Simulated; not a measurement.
# Si5C5: results and run times by method

The system is an interface cell of composition Si5C5. A relaxation of the atoms and part of the cell at the r²SCAN level (10 atoms, 12×12×4 k mesh) took 81 s, on 2 threads of an AMD EPYC 7R13 (Zen 3). Every run below took under five minutes.

Starting cell: 10 atoms, edges of 3.081, 3.081 and 12.576 Å, angles of 90°, 90° and 120°. Relaxation of the atoms and part of the cell, run with an electronic-structure code. Further output: fields on a grid. Settings: plane waves to 500 eV with PAW (an earlier set); a 12×12×4 k mesh; no spin polarisation. r²SCAN took 81 s on 2 threads of an AMD EPYC 7R13 (Zen 3). Result: gap 2.11 eV.

Another structure of this composition, at the start: 10 atoms, edges of 3.097, 3.097 and 12.643 Å, angles of 90°, 90° and 120°. Relaxation of the atoms and part of the cell, run with an electronic-structure code. Further output: fields on a grid. Settings: plane waves to 600 eV with PAW (an earlier set); a 12×12×4 k mesh; no spin polarisation. PBE took 57 s on 2 threads of an AMD EPYC 7R13 (Zen 3). Result: gap 1.75 eV.

The r²SCAN run was launched with `dft run input.yaml --threads 2 --pin off --max-ram 32768MiB --backend cpu --events-out ev --progress --plain --runs-dir out`.

Times are wall-clock times, each measured once on a host shared with other jobs, which makes it rough. The program was a development build of December 2026, and later builds may differ in speed. Gaps lie between the cell's highest filled and lowest empty level on the k mesh. Results belong to these settings; their convergence is not shown here.
